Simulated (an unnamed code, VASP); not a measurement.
# AsTeI at 6 levels of theory: results, times and hardware

The system is a slab of composition AsTeI. A run at the HSE06 level (3 atoms, 6×6×1 k mesh) finished in 2.6 min in the unnamed code, on 4 threads of an Intel Xeon Gold 6455B (Sapphire Rapids).

Cell: 3 atoms, edges of 4.070, 4.070 and 30.097 Å, angles of 90°, 90° and 120°. Single points with forces and stress, computed with the unnamed code. Settings: no spin polarisation.

| Method | Basis | k mesh | Gap (eV) | Largest force (eV/Å) | Wall time | Hardware | Notes |
| --- | --- | --- | --- | --- | --- | --- | --- |
| PBE | PAW, 420 eV | 6×6×1 | 1.30 | 0.144 | 2.9 s | 4 threads, Arm Neoverse V1 |  |
| r²SCAN | PAW, 500 eV | 12×12×1 | 1.47 | 0.010 | 11 s | 4 threads, Intel Xeon Gold 6455B (Sapphire Rapids) | also bands on a path and fields on a grid |
| HSE06 | PAW, 420 eV | 6×6×1 | 1.81 | 0.169 | 2.6 min | 4 threads, Intel Xeon Gold 6455B (Sapphire Rapids) | also bands on a path |
| PBE0 | PAW, 420 eV | 6×6×1 | 2.42 | 0.178 | 2.8 min | 4 threads, Intel Xeon Gold 6455B (Sapphire Rapids) | also bands on a path and fields on a grid |

No ratio to PBE is drawn for r²SCAN, HSE06 or PBE0, since the runs differ in hardware and settings. The gap is 0.51 eV wider with HSE06 than with PBE.

The cell is the same as above. Single points with forces and stress, run with VASP 6.6.1. Settings: no spin polarisation.

| Method | Basis | k mesh | Gap (eV) | Largest force (eV/Å) | Hardware | Notes |
| --- | --- | --- | --- | --- | --- | --- |
| PBE | PAW (As, I, Te), 400 eV | 12×12×1 | 1.25 | 0.153 | 1 MPI rank, Intel Xeon | also fields on a grid |
| r²SCAN | PAW (As, I, Te), 440 eV | 6×6×1 | 1.49 | 0.021 | 1 MPI rank, Intel Xeon |  |
| r²SCANh | PAW (As, I, Te), 440 eV | 6×6×1 | 1.90 | 0.113 | 1 MPI rank, Intel Xeon (Emerald Rapids) |  |

The starting cell is the same as above. Relaxation of the atoms and part of the cell, computed with the unnamed code. Settings: plane waves to 420 eV with PAW; a 6×6×1 k mesh; no spin polarisation. HSE06 took 6.4 min on 4 threads of an Intel Xeon Gold 6455B (Sapphire Rapids). Result: gap 1.81 eV.

Another structure of this composition, at the start: 3 atoms, edges of 3.964, 3.964 and 30.566 Å, angles of 90°, 90° and 120°. Relaxations of the atoms and part of the cell, run with the unnamed code. Settings: a 6×6×1 k mesh; no spin polarisation. Each one ran with 4 threads of an AMD EPYC 7R43 (Zen 3).

| Method | Basis | Gap (eV) | Wall time |
| --- | --- | --- | --- |
| PBEsol | PAW, 420 eV | 0.59 | 26 s |
| r²SCAN | PAW, 500 eV | 0.92 | 61 s |

No cost ratio is given, since the runs differ in settings.

The HSE06 (single point) run was launched with `dft run input.yaml --threads 4 --pin off --max-ram 5529MiB --backend cpu --events-out ev --progress --plain --runs-dir out`.

Times are wall-clock times, each measured once on a shared host, where other jobs can slow it. The times of the unnamed code are those of a development build of December 2026. Gaps lie between the cell's highest filled and lowest empty level on the k mesh. The results hold for the settings shown, and need not be converged.
